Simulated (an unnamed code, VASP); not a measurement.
NaSnI3 at 4 levels of theory: results, times and hardware

The system is a crystal of composition NaSnI3. A run at the HSE06 level (5 atoms, 2×2×2 k mesh) needed 2.1 min in the unnamed code, on 4 threads of an Intel Xeon at 2.5 GHz (Skylake/Cascade Lake).

Cell: 5 atoms, space group Pm-3m, edges of 6.202 Å, angles of 90°, 47.70 Å³ per atom. Single points with forces, stress and bands on a path, computed with the unnamed code. Settings: no spin polarisation. Each run used 4 threads of an Intel Xeon at 2.5 GHz (Skylake/Cascade Lake).

Method  Basis        k mesh  Gap (eV)  Pressure (GPa)  Wall time  Notes
PBE     PAW, 420 eV  4×4×4   0.30      0.3             11 s       also fields on a grid
r²SCAN  PAW, 500 eV  4×4×4   0.42      0.0             19 s       also fields on a grid
HSE06   PAW, 420 eV  2×2×2   0.76      1.4             2.1 min

No ratio to PBE is drawn for r²SCAN or HSE06, since the runs differ in settings.

Starting cell: 5 atoms, space group Pm-3m, edges of 6.106 Å, angles of 90°, 45.53 Å³ per atom. Relaxation of cell and atoms, computed with VASP 6.6.1. Settings: plane waves to 600 eV with PAW (I, Na_pv, Sn_d); a 4×4×4 k mesh; no spin polarisation. r²SCAN+rVV10 result: relaxed volume 46.67 Å³/atom, gap 0.29 eV.

r²SCAN+rVV10 includes a first step with PBE.

The HSE06 run was launched with:
    dft run input.yaml --threads 4 --pin off --max-ram 4608MiB --backend cpu --events-out ev --progress --plain --runs-dir out

Times are wall-clock times, each measured once on a host shared with other jobs, which makes it rough. The unnamed code was a development build of December 2026, and later builds may differ in speed. Gaps are read on the k mesh, which can miss the band edges. Results belong to these settings; their convergence is not shown here.
